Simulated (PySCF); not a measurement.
# How long does CCSD(T) take for ZrHSI3?

ZrHSI3 has 6 atoms, and is taken here as neutral and with spin multiplicity 1. A run at the CCSD(T)/def2-SVP level (132 basis functions) took 5.6 min in PySCF, on 2 threads of an Intel Xeon 6975P-C (Granite Rapids). Every run below took under ten minutes.

Neighbour distances: Zr–I 2.67 to 2.69 Å, Zr–S 2.40 Å, S–H 1.35 Å. Single points, run with PySCF 2.14.0. Settings: density fitting; core potential. Each one ran with 2 threads of an Intel Xeon 6975P-C (Granite Rapids).

| Method | Basis | Energy (hartree) | Correlation energy (hartree) | HOMO–LUMO gap (eV) | Dipole (D) | Wall time | Notes |
| --- | --- | --- | --- | --- | --- | --- | --- |
| PBE-D4 | def2-TZVPP (262 functions) | −1339.07579 | – | 2.98 | 0.34 | 33 s |  |
| SVWN5 | def2-TZVPP (262 functions) | −1336.57293 | – | 2.93 | 0.38 | 26 s |  |
| r²SCAN-D4 | def2-TZVPP (262 functions) | −1339.61241 | – | 3.38 | 0.39 | 46 s |  |
| B3LYP-D4 | def2-TZVPP (262 functions) | −1339.59151 | – | 4.37 | 0.37 | 23 s |  |
| PBE0-D4 | def2-TZVPP (262 functions) | −1339.15677 | – | 4.77 | 0.40 | 23 s |  |
| ωB97M-V | def2-TZVPP (262 functions) | −1339.09346 | – | 8.69 | 0.45 | 1.7 min |  |
| PBE-QIDH | def2-TZVPP (262 functions) | −1338.55329 | – | – | – | 28 s | 17 frozen orbitals |
| MP2 | def2-TZVPP (262 functions) | −1336.94372 | −2.02893 | – | – | 11 s | 17 frozen orbitals |
| CCSD(T) | def2-SVP (132 functions) | −1335.52704 | −0.79455 | – | – | 5.6 min | 17 frozen orbitals |

On like hardware and at like settings, ωB97M-V/def2-TZVPP took about 3.1 times as long as PBE-D4/def2-TZVPP, PBE-QIDH/def2-TZVPP about 0.85 times and MP2/def2-TZVPP about 0.34 times. A ratio under one can come from fewer iterations or a quieter host. No ratio to PBE-D4/def2-TZVPP is drawn for CCSD(T)/def2-SVP, since the runs differ in settings.

The CCSD(T)/def2-SVP run was launched with `python input.py`.

Each time is the wall time of a single run on a host shared with other jobs, which makes it rough. The results hold for the settings shown, and need not be converged.
